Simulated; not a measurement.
# C4H4ClNO at 2 levels of theory: results, times and hardware

C4H4ClNO (SMILES Cc1nocc1Cl) has 11 atoms, and is taken here as neutral and with spin multiplicity 1. A run at the r²SCAN-D4/def2-SVP level (122 basis functions) needed 1.9 s, on 2 threads of an Intel Xeon at 2.7 GHz. Every run below took under ten seconds.

Neighbour distances include: C–Cl 1.71 Å, N–O 1.35 Å, C–O 1.33 Å, C–N 1.30 Å. Single points, run with an electronic-structure code. Each run used 2 threads of an Intel Xeon at 2.7 GHz.
- r²SCAN-D4 (def2-SVP, 122 functions; no search from other starts): 1.9 s; energy −744.41135 hartree
- HF (STO-3G, 43 functions): 0.37 s; energy −734.07097 hartree

No ratio is drawn from the two times, since the runs differ in settings.

The r²SCAN-D4/def2-SVP run was launched with `dft run input.yaml --threads 2 --pin off --max-ram 4350MiB --events-out events.jsonl --progress --plain --runs-dir runs`.

Times are wall-clock times, each measured once on a host shared with other jobs, which makes it rough. The program was a development build of December 2026, and later builds may differ in speed. Unless noted, its times include a search for a lower state from other starts. Results belong to these settings; their convergence is not shown here.
